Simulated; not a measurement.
# C3H10NO3V: results and run times by method

C3H10NO3V has 18 atoms, and is taken here as neutral and with spin multiplicity 1. A run at the CCSD(T)/def2-TZVPP level (421 basis functions) took 26 s, on one NVIDIA H100 GPU and 4 threads of an AMD EPYC 7R13 (Zen 3). Every run below took under a minute.

Neighbour distances include: V–O 1.76 to 1.78 Å, V–N 1.61 Å, V–C 2.70 Å, C–O 1.39 to 1.41 Å. Single points, computed with an electronic-structure code. Each run used one NVIDIA H100 GPU and 4 threads of an AMD EPYC 7R13 (Zen 3).

| Method | Basis | Energy (hartree) | Correlation energy (hartree) | HOMO–LUMO gap (eV) | Dipole (D) | Wall time | Notes |
| --- | --- | --- | --- | --- | --- | --- | --- |
| LDA | def2-TZVPP (421 functions) | −1339.76967 | – | 3.85 | – | 4.3 s |  |
| BLYP-D4 | def2-TZVPP (421 functions) | −1345.03017 | – | 3.90 | – | 4.4 s |  |
| B97M-V | def2-TZVPP (421 functions) | −1344.73837 | – | 4.28 | – | 8.0 s |  |
| r²SCAN-D4 | def2-TZVPP (421 functions) | −1344.82625 | – | 4.23 | 1.25 | 6.0 s | also forces |
| HSE06-D4 | def2-TZVPP (421 functions) | −1344.34369 | – | 5.43 | – | 3.1 s |  |
| PBE0-D4 | def2-TZVPP (421 functions) | −1344.37217 | – | 6.22 | – | 3.1 s |  |
| r²SCAN0-D4 | def2-TZVPP (421 functions) | −1344.68853 | – | 6.46 | – | 3.7 s |  |
| B2PLYP | def2-TZVPP (421 functions) | −1344.59985 | – | – | – | 4.3 s | 12 frozen orbitals |
| MP2 | def2-QZVPP (792 functions) | −1343.76363 | −2.26691 | – | – | 7.0 s | 12 frozen orbitals |
| RPA@PBE | def2-TZVPP (421 functions) | −1344.48636 | −3.17980 | – | – | 4.8 s | 12 frozen orbitals |
| CCSD(T) | def2-TZVPP (421 functions) | −1343.64604 | −2.18521 | – | – | 26 s | 12 frozen orbitals |

No ratio to LDA/def2-TZVPP is drawn for the higher levels, because of different settings or a GPU on a shared host.

The CCSD(T)/def2-TZVPP run was launched with `dft run in.yaml --threads 4 --pin off --events-out ev --progress --plain --max-ram 41984MiB --backend cuda --devices 0, --max-vram 37GiB`.

Each time is the wall time of a single run on a shared host, where other jobs can slow it. Other jobs may have used the GPU too. The times of the program are those of a development build of December 2026. Unless noted, its times include a search for a lower state from other starts. The results hold for the settings shown, and need not be converged.
